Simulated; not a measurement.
# How long does PBE0 take for AlBHSeCl?

AlBHSeCl (SMILES [Cl][AlH][B]=[Se]) has 5 atoms, and is taken here as neutral and with spin multiplicity 1. A geometry optimisation at the PBE0-D4/def2-SVP level (87 basis functions) took 16 s, on 1 thread of an Arm Neoverse V1. Every run below took under five minutes.

Neighbour distances at the start: B–Se 1.75 Å, Al–Cl 2.12 Å, Al–B 2.10 Å, Al–H 1.59 Å. Geometry optimisations, computed with an electronic-structure code. Hardware for each run: 1 thread of an Arm Neoverse V1.

| Method | Basis | Energy (hartree) | Correlation energy (hartree) | Dipole (D) | Wall time |
| --- | --- | --- | --- | --- | --- |
| PBE0-D4 | def2-SVP (87 functions) | −3128.59264 | – | 1.00 | 16 s |
| MP2 | def2-TZVP | −3127.24336 | −0.60446 | – | 80 s |

No cost ratio is given, since the runs differ in settings.

The PBE0-D4/def2-SVP run was launched with `dft run input.yaml --threads 1 --pin off --max-ram 2560MiB --backend cpu --events-out ev --progress --plain --runs-dir out`.

Each time is the wall time of a single run on a shared host, where other jobs can slow it. The times of the program are those of a development build of December 2026. Unless noted, its times include a search for a lower state from other starts. Results belong to these settings; their convergence is not shown here.
